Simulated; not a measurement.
# How long does CCSD(T) take for C3H3Zn?

C3H3Zn (SMILES CC#[C][Zn]) has 7 atoms, and is taken here as neutral and with spin multiplicity 2. A run at the CCSD(T)/def2-SVP level (88 basis functions) needed 48 s, on 2 threads of an Intel Xeon at 2.5 GHz (Skylake/Cascade Lake). Every run below took under a minute.

Neighbour distances: Zn–C 1.93 Å, C–C 1.22 to 1.45 Å, C–H 1.10 Å. Single points, run with an electronic-structure code. Settings: unrestricted. Each run used 2 threads of an Intel Xeon at 2.5 GHz (Skylake/Cascade Lake).

| Method | Basis | Energy (hartree) | Correlation energy (hartree) | Dipole (D) | Wall time | Notes |
| --- | --- | --- | --- | --- | --- | --- |
| PBE0 | def2-TZVPD (189 functions) | −1895.06752 | – | 0.41 | 19 s | also forces |
| MP2 | def2-TZVPP (199 functions) | −1894.40057 | −1.28034 | – | 20 s | 8 frozen orbitals |
| CCSD(T) | def2-SVP (88 functions) | −1893.50683 | −0.76394 | – | 48 s | 8 frozen orbitals |

No ratio to PBE0/def2-TZVPD is drawn for MP2/def2-TZVPP or CCSD(T)/def2-SVP, since the runs differ in settings.

Another geometry was used too. Neighbour distances: Zn–C 2.06 Å, C–C 1.21 to 1.45 Å, C–H 1.09 Å. Single point, computed with an electronic-structure code. Settings: def2-SVP (88 functions); unrestricted; no search from other starts. r²SCAN-D4 took 5.1 s on 2 threads of an Intel Xeon at 2.5 GHz (Skylake/Cascade Lake). Result: energy −1894.97856 hartree.

The CCSD(T)/def2-SVP run was launched with `dft run input.yaml --threads 2 --pin off --max-ram 4350MiB --events-out events.jsonl --progress --plain --runs-dir runs`.

Times are wall-clock times, each measured once on a host shared with other jobs, which makes it rough. The program was a development build of December 2026, and later builds may differ in speed. Unless noted, its times include a search for a lower state from other starts. Results belong to these settings; their convergence is not shown here.
